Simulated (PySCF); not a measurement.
# What ωB97X-D and B3LYP cost for C8H15F

C8H15F (SMILES CC(C)C=CC(C)CF) has 24 atoms, and is taken here as neutral and with spin multiplicity 1. A run at the B3LYP/def2-SVP level (201 basis functions) finished in 15 s in PySCF, on 1 thread of an Arm Neoverse V1. Every run below took under a minute.

Neighbour distances: C–F 1.37 Å, C–C 1.32 to 1.53 Å, C–H 1.08 to 1.10 Å. NMR calculation, computed with PySCF 2.14.0 (with in-house routines). Settings: 6-31G* (156 functions); density fitting. ωB97X-D took 31 s on 1 thread of an Arm Neoverse V1. Result: mean C shielding 137.8 ppm, mean H shielding 30.19 ppm, HOMO–LUMO gap 11.46 eV.

The geometry is the same as above. Single point, run with PySCF 2.14.0 (with in-house routines). Settings: def2-SVP (201 functions); density fitting. B3LYP took 15 s on 1 thread of an Arm Neoverse V1. Result: energy −413.40429 hartree, HOMO–LUMO gap 7.28 eV, dipole 1.50 D.

Times are wall-clock times, each measured once on a host shared with other jobs, which makes it rough. Results belong to these settings; their convergence is not shown here.
